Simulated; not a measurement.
# InBrCl2: results and run times by method

InBrCl2 has 4 atoms, and is taken here as neutral and with spin multiplicity 3, which need not be its ground state. A run at the PBE0-D4/def2-TZVP level (172 basis functions) finished in 58 s, on 4 threads of an Intel Xeon at 2.5 GHz. Every run below took under five minutes.

Neighbour distances: In–Br 2.46 Å, In–Cl 2.33 Å. Single points, run with an electronic-structure code. Settings: def2-TZVP (172 functions); unrestricted; no search from other starts; core potential. Each one ran with 4 threads of an Intel Xeon at 2.5 GHz.
- PBE-D4 (started from an earlier run): 25 s; energy −3683.98295 hartree
- r²SCAN-D4 (started from an earlier run): 60 s; energy −3684.72701 hartree
- PBE0-D4: 58 s; energy −3684.12300 hartree

No ratio to PBE-D4 is drawn for r²SCAN-D4 or PBE0-D4, because of different settings or a start from an earlier run.

The PBE0-D4 run was launched with `dft run in.yaml --threads 4 --pin off --events-out ev --progress --plain --max-ram 3916MiB`.

Each time is the wall time of a single run on a host shared with other jobs, which makes it rough. The times of the program are those of a development build of December 2026. The results hold for the settings shown, and need not be converged.
